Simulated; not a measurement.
# How long does r²SCAN take for Li2Ti2S5?

The system is a crystal of composition Li2Ti2S5. A run at the r²SCAN level (18 atoms, 6×6×3 k mesh) needed 3.2 min, on 1 thread of an Arm Neoverse V1. Every run below took under five minutes.

Cell: 18 atoms, space group C2/c, edges of 6.125, 6.125 and 11.918 Å, angles of 111.2°, 111.2° and 61.1°, 19.73 Å³ per atom. Single points with forces, stress, populations and field gradients, run with an electronic-structure code. Settings: a 6×6×3 k mesh; no spin polarisation. Each run used 1 thread of an Arm Neoverse V1.

| Method | Basis | Gap (eV) | Pressure (GPa) | Largest force (eV/Å) | Wall time | Notes |
| --- | --- | --- | --- | --- | --- | --- |
| PBE | PAW, 420 eV | 1.20 | 0.3 | 0.059 | 80 s |  |
| r²SCAN | PAW, 500 eV | 1.44 | −0.4 | 0.100 | 3.2 min | also fields on a grid |

No cost ratio is given, since the runs differ in settings.

The r²SCAN run was launched with `dft run input.yaml --threads 1 --pin off --max-ram 2560MiB --backend cpu --events-out ev --progress --plain --runs-dir out`.

Each time is the wall time of a single run on a host shared with other jobs, which makes it rough. The times of the program are those of a development build of December 2026. Gaps are read on the k mesh, which can miss the band edges. Results belong to these settings; their convergence is not shown here.
